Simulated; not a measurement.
# Timings for CH4OSeSi: HF and r²SCAN

CH4OSeSi (SMILES C[Se]#[Si]O) has 8 atoms, and is taken here as neutral and with spin multiplicity 1. A run at the r²SCAN-D4/def2-SVP level (98 basis functions) finished in 1.7 s, on 2 threads of an Arm Neoverse V1. Every run below took under ten seconds.

Neighbour distances include: Si–Se 2.34 Å, C–Se 1.96 Å, Si–O 1.61 Å, O–H 0.96 Å. Single points, run with an electronic-structure code. Each run used 2 threads of an Arm Neoverse V1.
- r²SCAN-D4 (def2-SVP, 98 functions; no search from other starts): 1.7 s; energy −2806.25058 hartree
- HF (STO-3G, 41 functions): 0.20 s; energy −2772.75173 hartree

No ratio is drawn from the two times, since the runs differ in settings.

The r²SCAN-D4/def2-SVP run was launched with `dft run input.yaml --threads 2 --pin off --max-ram 4350MiB --events-out events.jsonl --progress --plain --runs-dir runs`.

Times are wall-clock times, each measured once on a shared host, where other jobs can slow it. The program was a development build of December 2026, and later builds may differ in speed. Unless noted, its times include a search for a lower state from other starts. Results belong to these settings; their convergence is not shown here.
